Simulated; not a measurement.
The cost of calculations on SiAsH3

SiAsH3 has 5 atoms, and is taken here as neutral and with spin multiplicity 3, which need not be its ground state. A run at the full CI/STO-3G level (30 basis functions) needed 6.5 s, on 1 thread of an Intel Xeon at 2.5 GHz. Every run below took under five minutes.

Neighbour distances: Si–As 2.34 Å, As–H 1.52 Å, Si–H 1.50 Å. Single points, run with an electronic-structure code. Settings: cc-pVDZ (60 functions); unrestricted. Each one ran with 1 thread of an Intel Xeon at 2.5 GHz.

Method    Energy (hartree)  Correlation energy (hartree)  Dipole (D)  Wall time  Notes
BLYP      −2527.08545       –                             –           4.2 s
PBE       −2526.56054       –                             –           6.0 s
r²SCAN    −2527.01545       –                             0.65        12 s       also forces
HF        −2524.78119       –                             –           4.3 s
B3LYP     −2527.11216       –                             –           9.1 s
PBE0      −2526.65716       –                             0.65        8.5 s      also forces
r²SCANh   −2527.00905       –                             –           11 s
B2PLYP    −2526.49252       –                             –           9.6 s      19 frozen orbitals
MP2       −2524.97942       −0.19823                      –           8.0 s      14 frozen orbitals; no search from other starts; also forces
RPA@PBE   −2525.11816       −0.36705                      –           6.0 s      19 frozen orbitals
CCSD(T)   −2525.00597       −0.22478                      –           23 s       19 frozen orbitals; also forces
CCSDT(Q)  −2525.00759       −0.22640                      –           92 s       19 frozen orbitals

No ratio to PBE is drawn for the higher levels, because of different settings or searches for a lower state. CCSDT(Q) lies 1.62 millihartree below CCSD(T). A busy host probably lengthened the runs of PBE, B3LYP and B2PLYP.

Another geometry was used too. Neighbour distances: Si–As 2.34 Å, As–H 1.43 to 1.59 Å, Si–H 1.52 Å. The geometry need not be a minimum. Single points, computed with an electronic-structure code. Each run used 1 thread of an Intel Xeon at 2.5 GHz.

Method   Basis                   Energy (hartree)  Wall time  Notes
PBE      cc-pVDZ (60 functions)  −2526.55379       3.3 s      unrestricted
full CI  STO-3G (30 functions)   −2496.61480       6.5 s      19 frozen orbitals; restricted open-shell; also forces

No cost ratio is given, since the runs differ in settings.

The full CI/STO-3G run was launched with:
    dft run in.yaml --threads 1 --pin off --events-out ev --progress --plain --max-ram 2393MiB

Times are wall-clock times, each measured once on a host shared with other jobs, which makes it rough. The times of the program are those of a development build of December 2026. Unless noted, its times include a search for a lower state from other starts. The results hold for the settings shown, and need not be converged.
